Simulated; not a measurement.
What PBE and CCSD(T) cost for C3H5Si

C3H5Si has 9 atoms, and is taken here with a charge of +1 and with spin multiplicity 1. A run at the CCSD(T)/def2-TZVPP level (205 basis functions) took 64 s, on 2 threads of an Intel Xeon Platinum 8259CL (Cascade Lake). Every run below took under five minutes.

Neighbour distances: Si–C 1.89 to 2.18 Å, C–C 1.24 Å, C–H 1.07 to 1.09 Å. Single points, computed with an electronic-structure code. Settings: def2-TZVPP (205 functions). Hardware for each run: 2 threads of an Intel Xeon Platinum 8259CL (Cascade Lake).

Method     Energy (hartree)  Correlation energy (hartree)  HOMO–LUMO gap (eV)  Wall time  Notes
PBE-D4     −406.18391        –                             –                   3.5 s
r²SCAN-D4  −406.38253        –                             –                   6.0 s
B3LYP-D4   −406.51814        –                             –                   4.6 s
PBE0-D4    −406.21732        –                             4.87                4.2 s
ωB97M-V    −406.40813        –                             –                   12 s
CCSD(T)    −405.77219        −0.64560                      –                   64 s       8 frozen orbitals

At the same numerical settings on the same kind of machine, r²SCAN-D4 took about 1.7 times as long as PBE-D4, ωB97M-V about 3.5 times and CCSD(T) about 18 times.

The CCSD(T) run was launched with:
    dft run in.yaml --threads 2 --pin off --events-out ev --progress --plain --max-ram 4352MiB

Each time is the wall time of a single run on a shared host, where other jobs can slow it. The program was a development build of December 2026, and later builds may differ in speed. Unless noted, its times include a search for a lower state from other starts. Results belong to these settings; their convergence is not shown here.
